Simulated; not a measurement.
# Timings for GaBGeH3Cl: PBE0, CCSD(T) and more

GaBGeH3Cl has 7 atoms, and is taken here as neutral and with spin multiplicity 1. A run at the CCSD(T)/def2-SVP level (111 basis functions) finished in 15 s, on 2 threads of an Intel Xeon Platinum 8259CL (Cascade Lake). Every run below took under a minute.

Neighbour distances include: Ga–Ge 2.49 Å, Ga–Cl 2.17 Å, B–Ge 2.09 Å, Ge–H 1.84 Å. Single points, run with an electronic-structure code. Each run used 2 threads of an Intel Xeon Platinum 8259CL (Cascade Lake).

| Method | Basis | Energy (hartree) | Correlation energy (hartree) | HOMO–LUMO gap (eV) | Dipole (D) | Wall time | Notes |
| --- | --- | --- | --- | --- | --- | --- | --- |
| PBE0 | def2-TZVPD (218 functions) | −4488.05568 | – | 4.23 | 1.85 | 14 s | also forces |
| MP2 | def2-TZVPP (211 functions) | −4485.33973 | −0.76760 | – | – | 9.9 s | 24 frozen orbitals |
| CCSD(T) | def2-SVP (111 functions) | −4484.57548 | −0.70286 | – | – | 15 s | 24 frozen orbitals |

No ratio to PBE0/def2-TZVPD is drawn for MP2/def2-TZVPP or CCSD(T)/def2-SVP, since the runs differ in settings.

The CCSD(T)/def2-SVP run was launched with `dft run input.yaml --threads 2 --pin off --max-ram 4350MiB --events-out events.jsonl --progress --plain --runs-dir runs`.

Times are wall-clock times, each measured once on a host shared with other jobs, which makes it rough. The times of the program are those of a development build of December 2026. Unless noted, its times include a search for a lower state from other starts. Results belong to these settings; their convergence is not shown here.
